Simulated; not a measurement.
# How long does CCSD(T) take for C4H8GeSSi?

C4H8GeSSi (SMILES S[SiH]1C=CC=[C]1[GeH3]) has 15 atoms, and is taken here as neutral and with spin multiplicity 1. A run at the CCSD(T)/def2-SVP level (164 basis functions) needed 4.3 min, on 2 threads of an AMD EPYC (Zen 3). Every run below took under five minutes.

Neighbour distances include: Ge–C 1.93 Å, Si–S 2.15 Å, Si–C 1.87 to 1.88 Å, C–C 1.36 to 1.48 Å. Single points, computed with an electronic-structure code. Each run used 2 threads of an AMD EPYC (Zen 3).
- MP2 (def2-TZVPP, 368 functions; 23 frozen orbitals): 97 s; energy −2919.21997 hartree, correlation energy −1.18635 hartree
- CCSD(T) (def2-SVP, 164 functions; 23 frozen orbitals): 4.3 min; energy −2918.43988 hartree, correlation energy −1.08163 hartree

No ratio is drawn from the two times, since the runs differ in settings.

Another geometry was used too. Neighbour distances include: Ge–C 1.93 Å, Si–S 2.16 Å, Si–C 1.88 to 1.89 Å, C–C 1.34 to 1.45 Å. Single point, computed with an electronic-structure code. Settings: def2-SVP (164 functions); no search from other starts. r²SCAN-D4 took 12 s on 2 threads of an AMD EPYC (Zen 3). Result: energy −2921.16997 hartree, HOMO–LUMO gap 3.40 eV.

The CCSD(T)/def2-SVP run was launched with `dft run input.yaml --threads 2 --pin off --max-ram 5220MiB --events-out events.jsonl --progress --plain --runs-dir runs`.

Each time is the wall time of a single run on a shared host, where other jobs can slow it. The program was a development build of December 2026, and later builds may differ in speed. Unless noted, its times include a search for a lower state from other starts. The results hold for the settings shown, and need not be converged.
